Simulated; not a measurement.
# What PBEsol and HSE06 cost for NaCd16Si15P32

The system is a supercell of composition NaCd16Si15P32 with a charge of −3 per cell. A run at the HSE06 level (64 atoms, 1×1×1 shifted k mesh) finished in 32 s, on one NVIDIA GB300 GPU and 8 threads of an Arm Neoverse V2. Every run below took under a minute.

Cell: 64 atoms, edges of 11.289, 11.289 and 10.501 Å, angles of 90°, 20.91 Å³ per atom. Single point with forces, populations and analysis of states, run with an electronic-structure code. Settings: plane waves to 420 eV with PAW; a 1×1×1 shifted k mesh; no spin polarisation; symmetry off. HSE06 took 32 s on one NVIDIA GB300 GPU and 8 threads of an Arm Neoverse V2. Result: gap 2.04 eV, largest force 0.264 eV/Å.

Starting cell: 64 atoms, edges of 11.289, 11.289 and 10.501 Å, angles of 90°, 20.91 Å³ per atom. Its atoms' positions may differ from those above. Relaxation of the atoms, run with an electronic-structure code. Further output: populations. Settings: plane waves to 420 eV with PAW; a 1×1×1 shifted k mesh; no spin polarisation; symmetry off. PBEsol took 7.1 s on one NVIDIA GB300 GPU and 8 threads of an Arm Neoverse V2. Result: gap 1.26 eV.

The HSE06 run was launched with `dft run in.yaml --threads 8 --pin off --max-ram 118750MiB --runs-dir r --events-out ev --progress --plain --backend cuda --devices 0,`.

Times are wall-clock times, each measured once on a shared host, where other jobs can slow it. Other jobs may have used the GPU too. The times of the program are those of a development build of December 2026. Gaps lie between the cell's highest filled and lowest empty level on the k mesh. Results belong to these settings; their convergence is not shown here.
